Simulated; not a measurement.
Be4 at 10 levels of theory: results, times and hardware

Be4 has 4 atoms, and is taken here with a charge of +1 and with spin multiplicity 4, which need not be its ground state. A run at the RPA@PBE/def2-TZVP level (76 basis functions) needed 0.60 s, on 4 threads of an Intel Xeon Platinum 8488C (Sapphire Rapids), building on an earlier run. Every run below took under ten seconds.

Neighbour distances: Be–Be 1.92 to 2.14 Å. Single points, run with an electronic-structure code. Settings: unrestricted; no search from other starts. Each run used 4 threads of an Intel Xeon Platinum 8488C (Sapphire Rapids).

Method    Basis                     Energy (hartree)  Correlation energy (hartree)  Wall time  Notes
BLYP      def2-TZVP (76 functions)  −58.48650         –                             0.55 s     started from an earlier run
PBE       def2-TZVP (76 functions)  −58.39310         –                             0.55 s     started from an earlier run
r²SCAN    def2-TZVP (76 functions)  −58.48061         –                             0.85 s     started from an earlier run
HF        STO-3G (20 functions)     −57.33184         –                             0.10 s
B3LYP     def2-TZVP (76 functions)  −58.52451         –                             0.90 s     started from an earlier run
ωB97M-V   def2-TZVP (76 functions)  −58.45765         –                             2.9 s      started from an earlier run
ωB97X-V   def2-TZVP (76 functions)  −58.46933         –                             3.7 s      started from an earlier run
PBE-QIDH  def2-TZVP (76 functions)  −58.40081         –                             0.75 s     no frozen orbitals; started from an earlier run
MP2       def2-TZVP (76 functions)  −58.31972         −0.20951                      0.30 s     no frozen orbitals; started from an earlier run
RPA@PBE   def2-TZVP (76 functions)  −58.59025         −0.50908                      0.60 s     no frozen orbitals; started from an earlier run

No ratio to PBE/def2-TZVP is drawn for the higher levels, because of a start from an earlier run.

The RPA@PBE/def2-TZVP run was launched with:
    dft run in.yaml --threads 4 --pin off --events-out ev --progress --plain --max-ram 3916MiB

Times are wall-clock times, each measured once on a shared host, where other jobs can slow it. The times of the program are those of a development build of December 2026. The results hold for the settings shown, and need not be converged.
